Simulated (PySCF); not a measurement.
# What WP04 and PBE0 cost for C7H7FO

C7H7FO (SMILES Oc1ccc(CF)cc1) has 16 atoms, and is taken here as neutral and with spin multiplicity 1. An NMR calculation at the PBE0/pcSseg-1 level (188 basis functions) took 35 s in PySCF, on 1 thread of an Intel Xeon Platinum 8488C (Sapphire Rapids). Every run below took under a minute.

Neighbour distances include: C–F 1.37 Å, C–O 1.36 Å, C–C 1.38 to 1.50 Å, O–H 0.96 Å. NMR calculations, run with PySCF 2.14.0 (with in-house routines). Settings: density fitting. Each run used 1 thread of an Intel Xeon Platinum 8488C (Sapphire Rapids).
- PBE0 (pcSseg-1, 188 functions; also field gradients and fields on a grid): 35 s; mean C shielding 61.1 ppm, mean H shielding 25.30 ppm, HOMO–LUMO gap 6.14 eV
- WP04 (MINI, 52 functions): 5.1 s; mean C shielding 115.3 ppm, mean H shielding 23.64 ppm, HOMO–LUMO gap 5.04 eV

No ratio is drawn from the two times, since the runs differ in settings.

Each time is the wall time of a single run on a shared host, where other jobs can slow it. Results belong to these settings; their convergence is not shown here.
